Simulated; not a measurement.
# Zn16Si16As32N: results and run times by method

The system is a supercell of composition Zn16Si16As32N. A run at the HSE06 level (65 atoms, 1×1×1 shifted k mesh) finished in 2.2 min, on one NVIDIA GB300 GPU and 8 threads of an Arm Neoverse V2.

Cell: 65 atoms, edges of 11.171, 11.171 and 10.916 Å, angles of 90°, 20.96 Å³ per atom. Single point with forces, populations and analysis of states, computed with an electronic-structure code. Settings: plane waves to 420 eV with PAW; a 1×1×1 shifted k mesh; spin-polarised; symmetry off. HSE06 took 2.2 min on one NVIDIA GB300 GPU and 8 threads of an Arm Neoverse V2. Result: gap 0.82 eV, largest force 0.411 eV/Å, net moment 1.00 μB.

Starting cell: 65 atoms, edges of 11.171, 11.171 and 10.916 Å, angles of 90°, 20.96 Å³ per atom. Its atoms' positions may differ from those above. Relaxation of the atoms, run with an electronic-structure code. Further output: populations. Settings: plane waves to 420 eV with PAW; a 1×1×1 shifted k mesh; spin-polarised; symmetry off. PBEsol took 1.8 min on one NVIDIA GB300 GPU and 8 threads of an Arm Neoverse V2. Result: gap 0.34 eV, net moment 1.00 μB.

The HSE06 run was launched with `dft run in.yaml --threads 8 --pin off --max-ram 118750MiB --runs-dir r --events-out ev --progress --plain --backend cuda --devices 0,`.

Each time is the wall time of a single run on a host shared with other jobs, which makes it rough. Other jobs may have used the GPU too. The times of the program are those of a development build of December 2026. With spin, its times can include a search for a lower state. Gaps lie between the cell's highest filled and lowest empty level on the k mesh. Results belong to these settings; their convergence is not shown here.
